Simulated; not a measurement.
# What PBE and PBE0 cost for C12H10N2NbO2

C12H10N2NbO2 has 27 atoms, and is taken here with a charge of +1 and with spin multiplicity 3, which need not be its ground state. A run at the PBE0-D4/def2-TZVP level (596 basis functions) needed 20 s, on one NVIDIA H100 GPU and 2 threads of an AMD EPYC 7R13 (Zen 3). Every run below took under a minute.

Neighbour distances include: Nb–N 2.05 Å, Nb–C 2.39 to 2.48 Å, C–O 1.19 Å, C–N 1.21 Å. Single points, computed with an electronic-structure code. Settings: def2-TZVP (596 functions); unrestricted; no search from other starts; density fitting; core potential. Hardware for each run: one NVIDIA H100 GPU and 2 threads of an AMD EPYC 7R13 (Zen 3).
- PBE-D4 (started from an earlier run): 11 s; energy −779.55510 hartree
- LC-ωPBE (started from an earlier run): 17 s; energy −779.80414 hartree
- PBE0-D4: 20 s; energy −779.52280 hartree

No ratio to PBE-D4 is drawn for LC-ωPBE or PBE0-D4, because of different settings or a start from an earlier run.

The PBE0-D4 run was launched with `dft run in.yaml --threads 2 --pin off --events-out ev --progress --plain --max-ram 32768MiB --backend cuda --devices 0, --max-vram 18GiB`.

Times are wall-clock times, each measured once on a shared host, where other jobs can slow it. Other jobs may have used the GPU too. The times of the program are those of a development build of December 2026. Results belong to these settings; their convergence is not shown here.
